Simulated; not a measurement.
# What PBE and CCSD(T) cost for C2H3AgOS

C2H3AgOS has 8 atoms, and is taken here as neutral and with spin multiplicity 1. A run at the CCSD(T)/def2-TZVP level (188 basis functions) needed 1.9 min, on 4 threads of an Arm Neoverse V2, building on an earlier run. Every run below took under five minutes.

Neighbour distances include: Ag–S 2.31 Å, Ag–C 2.02 Å, C–S 1.83 Å, C–O 1.13 Å. Single points, run with an electronic-structure code. Settings: no search from other starts. Each run used 4 threads of an Arm Neoverse V2.

| Method | Basis | Energy (hartree) | Correlation energy (hartree) | HOMO–LUMO gap (eV) | Dipole (D) | Wall time | Notes |
| --- | --- | --- | --- | --- | --- | --- | --- |
| BLYP-D4 | def2-TZVP (188 functions) | −698.47402 | – | 1.62 | – | 1.8 s | core potential; started from an earlier run |
| PBE-D4 | def2-TZVP (188 functions) | −698.20192 | – | 1.64 | 3.38 | 2.1 s | core potential; started from an earlier run; also forces |
| r²SCAN-D4 | def2-TZVP (188 functions) | −698.47189 | – | 1.91 | – | 3.8 s | core potential; started from an earlier run |
| HF | STO-3G (54 functions) | −5690.16828 | – | 9.69 | – | 0.30 s |  |
| B3LYP-D4 | def2-TZVP (188 functions) | −698.61022 | – | 2.96 | – | 2.3 s | core potential; started from an earlier run |
| PBE0-D4 | def2-TZVP (188 functions) | −698.20859 | – | 3.36 | – | 2.3 s | core potential; started from an earlier run |
| ωB97M-V | def2-TZVP (188 functions) | −698.38368 | – | 7.35 | – | 8.0 s | core potential; started from an earlier run |
| B2PLYP | def2-TZVP (188 functions) | −698.13859 | – | – | – | 4.0 s | 8 frozen orbitals; core potential; started from an earlier run |
| RPA@PBE | def2-TZVP (188 functions) | −697.79598 | −1.79276 | – | – | 4.1 s | 8 frozen orbitals; core potential; started from an earlier run |
| CCSD(T) | def2-TZVP (188 functions) | −697.34036 | −1.25650 | – | – | 1.9 min | 8 frozen orbitals; core potential; started from an earlier run |

No ratio to PBE-D4/def2-TZVP is drawn for the higher levels, since the runs differ in settings.

The CCSD(T)/def2-TZVP run was launched with `dft run in.yaml --threads 4 --pin off --events-out ev --progress --plain --max-ram 3916MiB`.

Times are wall-clock times, each measured once on a shared host, where other jobs can slow it. The program was a development build of December 2026, and later builds may differ in speed. Results belong to these settings; their convergence is not shown here.
